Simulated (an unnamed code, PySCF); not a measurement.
# The cost of calculations on C2H10N2Si

C2H10N2Si (SMILES CC[SiH](N)N) has 15 atoms, and is taken here as neutral and with spin multiplicity 1. A run at the CCSD(T)/def2-SVP level (124 basis functions) finished in 17 s in the unnamed code, on 2 threads of an Intel Xeon at 2.7 GHz.

Neighbour distances include: Si–N 1.73 Å, Si–C 1.91 Å, C–C 1.52 Å, Si–H 1.47 Å. NMR calculations, computed with PySCF 2.14.0 (with in-house routines). Settings: density fitting. Each run used 1 thread of an Arm Neoverse V1.
- PBE (IGLO-II, 183 functions; also field gradients): mean C shielding 172.6 ppm, mean H shielding 31.07 ppm, HOMO–LUMO gap 5.97 eV
- B97-2 (3-21G, 69 functions; continuum solvent, dimethylsulfoxide): mean C shielding 198.8 ppm, mean H shielding 32.55 ppm, HOMO–LUMO gap 8.54 eV
- PBE0 (pcSseg-1, 142 functions; also field gradients and fields on a grid): mean C shielding 175.8 ppm, mean H shielding 30.74 ppm, HOMO–LUMO gap 8.27 eV

No ratio to PBE/IGLO-II is drawn for B97-2/3-21G or PBE0/pcSseg-1, since the runs differ in settings.

Another geometry was used too. Neighbour distances include: Si–N 1.74 to 1.75 Å, Si–C 1.90 Å, C–C 1.54 Å, Si–H 1.52 Å. Single points, computed with the unnamed code. Each one ran with 2 threads of an Intel Xeon at 2.7 GHz.
- MP2 (def2-TZVPP, 306 functions; 9 frozen orbitals): 10 s; energy −480.46725 hartree, correlation energy −0.91510 hartree
- CCSD(T) (def2-SVP, 124 functions; 9 frozen orbitals): 17 s; energy −480.04127 hartree, correlation energy −0.82003 hartree

No cost ratio is given, since the runs differ in settings.

Another geometry was used too. Neighbour distances include: Si–N 1.73 Å, Si–C 1.90 Å, C–C 1.52 Å, Si–H 1.47 Å. Single point, run with the unnamed code. Settings: def2-SVP (124 functions); no search from other starts. r²SCAN-D4 took 2.1 s on 2 threads of an Intel Xeon at 2.7 GHz. Result: energy −480.91249 hartree.

The CCSD(T)/def2-SVP run was launched with `dft run input.yaml --threads 2 --pin off --max-ram 4350MiB --events-out events.jsonl --progress --plain --runs-dir runs`.

Times are wall-clock times, each measured once on a host shared with other jobs, which makes it rough. The unnamed code was a development build of December 2026, and later builds may differ in speed. Unless noted, its times include a search for a lower state from other starts. The results hold for the settings shown, and need not be converged.
